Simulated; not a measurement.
What LDA and CCSD(T) cost for C2H7AlBNO

C2H7AlBNO (SMILES CB1C(O)[N]1[AlH2]) has 13 atoms, and is taken here as neutral and with spin multiplicity 1. A run at the CCSD(T)/def2-TZVPP level (295 basis functions) took 9.5 min, on 4 threads of an AMD EPYC 7B13 (Zen 3). Every run below took under ten minutes.

Neighbour distances include: Al–N 1.79 Å, C–O 1.40 Å, C–N 1.49 Å, B–N 1.38 Å. Single points, run with an electronic-structure code. Each run used 4 threads of an AMD EPYC 7B13 (Zen 3).

Method     Basis                       Energy (hartree)  Correlation energy (hartree)  HOMO–LUMO gap (eV)  Dipole (D)  Wall time  Notes
LDA        def2-TZVPP (295 functions)  −474.72505        –                             3.43                –           1.4 s
BLYP-D4    def2-TZVPP (295 functions)  −477.73310        –                             3.55                –           2.3 s
B97M-V     def2-TZVPP (295 functions)  −477.72457        –                             4.01                –           8.5 s
r²SCAN-D4  def2-TZVPP (295 functions)  −477.63397        –                             4.10                1.80        4.8 s      also forces
BHLYP-D4   def2-TZVPP (295 functions)  −477.67456        –                             7.72                –           3.6 s
HSE06-D4   def2-TZVPP (295 functions)  −477.38921        –                             4.88                –           3.7 s
PBE0-D4    def2-TZVPP (295 functions)  −477.40866        –                             5.65                –           3.2 s
PBE-QIDH   def2-TZVPP (295 functions)  −477.27708        –                             –                   –           6.5 s      10 frozen orbitals
MP2        def2-QZVPP (565 functions)  −476.87972        −1.02197                      –                   –           26 s       10 frozen orbitals
RPA@PBE    def2-TZVPP (295 functions)  −477.34164        −1.56647                      –                   –           6.5 s      10 frozen orbitals
CCSD(T)    def2-TZVPP (295 functions)  −476.87609        −1.03652                      –                   –           9.5 min    10 frozen orbitals

With matching settings and hardware, PBE-QIDH/def2-TZVPP took about 4.7 times as long as LDA/def2-TZVPP, RPA@PBE/def2-TZVPP about 4.7 times and CCSD(T)/def2-TZVPP about 410 times. No ratio to LDA/def2-TZVPP is drawn for r²SCAN-D4/def2-TZVPP or MP2/def2-QZVPP, since the runs differ in settings.

The CCSD(T)/def2-TZVPP run was launched with:
    dft run in.yaml --threads 4 --pin off --events-out ev --progress --plain --max-ram 10444MiB

Each time is the wall time of a single run on a shared host, where other jobs can slow it. The times of the program are those of a development build of December 2026. Unless noted, its times include a search for a lower state from other starts. The results hold for the settings shown, and need not be converged.
